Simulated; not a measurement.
What HF and r²SCAN cost for C2H8MgSi

C2H8MgSi (SMILES C[CH]([MgH])[SiH3]) has 12 atoms, and is taken here as neutral and with spin multiplicity 1. A run at the r²SCAN-D4/def2-SVP level (104 basis functions) needed 2.2 s, on 2 threads of an Arm Neoverse V1. Every run below took under ten seconds.

Neighbour distances include: Si–C 1.87 Å, Mg–C 2.11 Å, C–C 1.53 Å, Si–H 1.47 to 1.49 Å. Single points, computed with an electronic-structure code. Each one ran with 2 threads of an Arm Neoverse V1.

Method     Basis                     Energy (hartree)  Wall time  Notes
r²SCAN-D4  def2-SVP (104 functions)  −570.22167        2.2 s      no search from other starts
HF         STO-3G (36 functions)     −562.14708        0.18 s

No ratio is drawn from the two times, since the runs differ in settings.

The r²SCAN-D4/def2-SVP run was launched with:
    dft run input.yaml --threads 2 --pin off --max-ram 4350MiB --events-out events.jsonl --progress --plain --runs-dir runs

Times are wall-clock times, each measured once on a host shared with other jobs, which makes it rough. The times of the program are those of a development build of December 2026. Unless noted, its times include a search for a lower state from other starts. The results hold for the settings shown, and need not be converged.
